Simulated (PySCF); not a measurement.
# How long does PBE0 take for C5H6F4O?

C5H6F4O (SMILES FCOC=CCC(F)(F)F) has 16 atoms, and is taken here as neutral and with spin multiplicity 1. A TDDFT calculation at the PBE0/def2-SVPD level (263 basis functions) needed 59 s in PySCF, on 1 thread of an Arm Neoverse V1. Every run below took under five minutes.

Neighbour distances: C–F 1.34 to 1.37 Å, C–O 1.37 Å, C–C 1.32 to 1.52 Å, C–H 1.08 to 1.10 Å. NMR calculation, computed with PySCF 2.14.0 (with in-house routines). Settings: pcSseg-1 (200 functions); density fitting; continuum solvent, dimethylsulfoxide. X3LYP took 46 s on 1 thread of an Arm Neoverse N1. Result: mean C shielding 72.8 ppm, mean H shielding 26.65 ppm, HOMO–LUMO gap 7.17 eV.

Neighbour distances: C–F 1.34 to 1.37 Å, C–O 1.37 Å, C–C 1.32 to 1.52 Å, C–H 1.08 to 1.10 Å. TDDFT calculation with polarisability, computed with PySCF 2.14.0 (with in-house routines). Settings: def2-SVPD (263 functions); density fitting. PBE0 (6 singlets and 2 triplets) took 59 s on 1 thread of an Arm Neoverse V1. Result: lowest singlet excitation 6.79 eV, HOMO–LUMO gap 7.37 eV.

Each time is the wall time of a single run on a host shared with other jobs, which makes it rough. Results belong to these settings; their convergence is not shown here.
